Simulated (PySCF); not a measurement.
# The cost of calculations on C2H4Al

C2H4Al has 7 atoms, and is taken here with a charge of +1 and with spin multiplicity 3, which need not be its ground state. A run at the PBE0-D3(BJ)/def2-TZVP level (123 basis functions) needed 4.0 s in PySCF, on 1 thread of an Arm Neoverse V2. Every run below took under ten seconds.

Neighbour distances: Al–C 1.84 to 1.90 Å, C–H 1.09 to 1.10 Å. Single points, run with PySCF 2.14.0 (with in-house routines). Settings: def2-TZVP (123 functions); unrestricted; density fitting. Each one ran with 1 thread of an Arm Neoverse V2.

| Method | Energy (hartree) | Wall time |
| --- | --- | --- |
| BHandHLYP | −320.64403 | 3.2 s |
| PBE0-D3(BJ) | −320.47515 | 4.0 s |

Times are wall-clock times, each measured once on a shared host, where other jobs can slow it. Results belong to these settings; their convergence is not shown here.
